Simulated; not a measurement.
# How long does r²SCAN0 take for GeBrF3?

GeBrF3 has 5 atoms, and is taken here with a charge of +1 and with spin multiplicity 2. A run at the r²SCAN0-D4/aug-pcseg-2 level (256 basis functions) finished in 2.1 min, on 4 threads of an Arm Neoverse V1. Every run below took under five minutes.

Neighbour distances: Ge–Br 2.24 Å, Ge–F 1.70 Å. Single point with forces, run with an electronic-structure code. Settings: aug-cc-pVDZ (141 functions); unrestricted. B97 took 3.3 min on 4 threads of an Arm Neoverse V1. Result: energy −4950.03855 hartree.

Another geometry was used too. Neighbour distances: Ge–Br 2.50 Å, Ge–F 1.62 to 1.85 Å. The geometry need not be a minimum. Single point with forces, run with an electronic-structure code. Settings: aug-pcseg-2 (256 functions); unrestricted. r²SCAN0-D4 took 2.1 min on 4 threads of an Arm Neoverse V1. Result: energy −4950.38269 hartree.

The r²SCAN0-D4/aug-pcseg-2 run was launched with `dft run in.yaml --threads 4 --pin off --events-out ev --progress --plain --max-ram 10444MiB`.

Times are wall-clock times, each measured once on a shared host, where other jobs can slow it. The program was a development build of December 2026, and later builds may differ in speed. Unless noted, its times include a search for a lower state from other starts. Results belong to these settings; their convergence is not shown here.
